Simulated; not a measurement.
# CH6BNS at 2 levels of theory: results, times and hardware

CH6BNS (SMILES CB(N)S) has 10 atoms, and is taken here as neutral and with spin multiplicity 3, which need not be its ground state. A run at the PBE0/def2-TZVPD level (211 basis functions) took 43 s, on 2 threads of an Intel Xeon at 2.5 GHz (Skylake/Cascade Lake). Every run below took under a minute.

Neighbour distances include: B–S 1.84 Å, B–N 1.40 Å, B–C 1.58 Å, S–H 1.35 Å. Single point, computed with an electronic-structure code. Settings: def2-TZVPD (211 functions); unrestricted. PBE0 took 43 s on 2 threads of an Intel Xeon at 2.5 GHz (Skylake/Cascade Lake). Result: energy −519.17128 hartree.

Another geometry was used too. Neighbour distances include: B–S 1.82 Å, B–N 1.39 Å, B–C 1.59 Å, S–H 1.33 Å. Single point, computed with an electronic-structure code. Settings: def2-SVP (90 functions); unrestricted; no search from other starts. r²SCAN-D4 took 5.7 s on 2 threads of an Intel Xeon at 2.5 GHz (Skylake/Cascade Lake). Result: energy −519.06579 hartree.

The PBE0/def2-TZVPD run was launched with `dft run input.yaml --threads 2 --pin off --max-ram 4350MiB --events-out events.jsonl --progress --plain --runs-dir runs`.

Times are wall-clock times, each measured once on a shared host, where other jobs can slow it. The program was a development build of December 2026, and later builds may differ in speed. Unless noted, its times include a search for a lower state from other starts. The results hold for the settings shown, and need not be converged.
